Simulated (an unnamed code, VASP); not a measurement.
# Timings for InGaBi2: PBE, HSE06 and more

The system is a crystal of composition InGaBi2. A run at the HSE06 level (4 atoms, 4×4×2 k mesh) needed 12 min in VASP, with 4 MPI ranks on an Intel Xeon Platinum 8488C (Sapphire Rapids).

Cell: 4 atoms, space group P-4m2, edges of 4.644, 4.644 and 6.546 Å, angles of 90°, 35.29 Å³ per atom. Single points with forces and stress, run with VASP 6.6.1. Settings: no spin polarisation.

| Method | Basis | k mesh | Gap (eV) | Pressure (GPa) | Largest force (eV/Å) | Wall time | Hardware | Notes |
| --- | --- | --- | --- | --- | --- | --- | --- | --- |
| PBE | PAW (Bi_d, Ga_d, In_d), 500 eV | 4×4×4 | none | 1.7 | 0.003 | 59 s | 1 MPI rank, AMD EPYC (Zen 5) | also fields on a grid |
| r²SCAN | PAW (Bi_d, Ga_d, In_d), 550 eV | 4×4×4 | none | 0.1 | 0.007 | 4.3 min | 1 MPI rank, AMD EPYC (Zen 5) |  |
| HSE06 | PAW (Bi_d, Ga_d, In_d), 400 eV | 4×4×2 | none | 0.1 | 0.075 | 12 min | 4 MPI ranks, Intel Xeon Platinum 8488C (Sapphire Rapids) |  |

No ratio to PBE is drawn for r²SCAN or HSE06, since the runs differ in hardware or settings. The times of r²SCAN and HSE06 include a first step with PBE, which took 53 s and 9.5 s.

The cell is the same as above. Single points with forces and stress, computed with the unnamed code. Settings: no spin polarisation.

| Method | Basis | k mesh | Gap (eV) | Pressure (GPa) | Largest force (eV/Å) | Hardware | Notes |
| --- | --- | --- | --- | --- | --- | --- | --- |
| PBE | PAW, 420 eV | 6×6×4 | none | 1.6 | 0.018 | 2 threads, Arm Neoverse V1 | also bands on a path |
| r²SCAN | PAW, 500 eV | 4×4×4 | none | 0.1 | 0.007 | 2 threads, Arm Neoverse V1 |  |
| HSE06 | PAW, 420 eV | 4×4×2 | none | 0.2 | 0.061 | 4 threads, Arm Neoverse V1 | also fields on a grid |

No ratio to PBE is drawn for r²SCAN or HSE06, since the runs differ in hardware or settings.

Starting cell: 4 atoms, space group P-4m2, edges of 4.016, 4.016 and 5.658 Å, angles of 90°, 22.81 Å³ per atom. Relaxation of cell and atoms, computed with the unnamed code. Settings: plane waves to 500 eV with PAW; a 6×6×4 k mesh; no spin polarisation; r²SCAN. Result: relaxed volume 35.26 Å³/atom, no gap.

Each step of the HSE06 (VASP) run was launched with `mpirun -np 4 vasp_std > vasp.out`.

Times are wall-clock times, each measured once on a host shared with other jobs, which makes it rough. The 4×4×2 mesh is coarse, and a denser one would cost more. The results hold for the settings shown, and need not be converged.
